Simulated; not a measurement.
# GdSe at 2 levels of theory: results, times and hardware

The system is a crystal of composition GdSe. A run at the r²SCAN+U level (2 atoms, 5×5×5 k mesh) finished in 2.0 min, on 2 threads of an Intel Xeon Platinum 8259CL (Cascade Lake). Every run below took under five minutes.

Cell: 2 atoms, space group F-43m, edges of 4.509 Å, angles of 60°, 32.41 Å³ per atom. Single points with forces and stress, computed with an electronic-structure code. Settings: spin-polarised.
- PBE (plane waves to 420 eV with PAW; 7×7×7 mesh; also fields on a grid): 7.9 s on 2 threads of an Arm Neoverse V2; no gap, pressure 3.6 GPa, net moment 6.96 μB
- r²SCAN+U (plane waves to 500 eV with PAW; 5×5×5 mesh; U = 7 eV on Gd; total moment held): 2.0 min on 2 threads of an Intel Xeon Platinum 8259CL (Cascade Lake); gap 1.16 eV, pressure 8.3 GPa, net moment 2.00 μB

No ratio is drawn from the two times, since the runs differ in hardware and settings.

The r²SCAN+U run was launched with `dft run input.yaml --threads 2 --pin off --max-ram 5632MiB --backend cpu --events-out ev --progress --plain --runs-dir out`.

Each time is the wall time of a single run on a shared host, where other jobs can slow it. The times of the program are those of a development build of December 2026. With spin, its times can include a search for a lower state. Gaps are read on the k mesh, which can miss the band edges. Some runs may not have reached the lowest state. The results hold for the settings shown, and need not be converged.
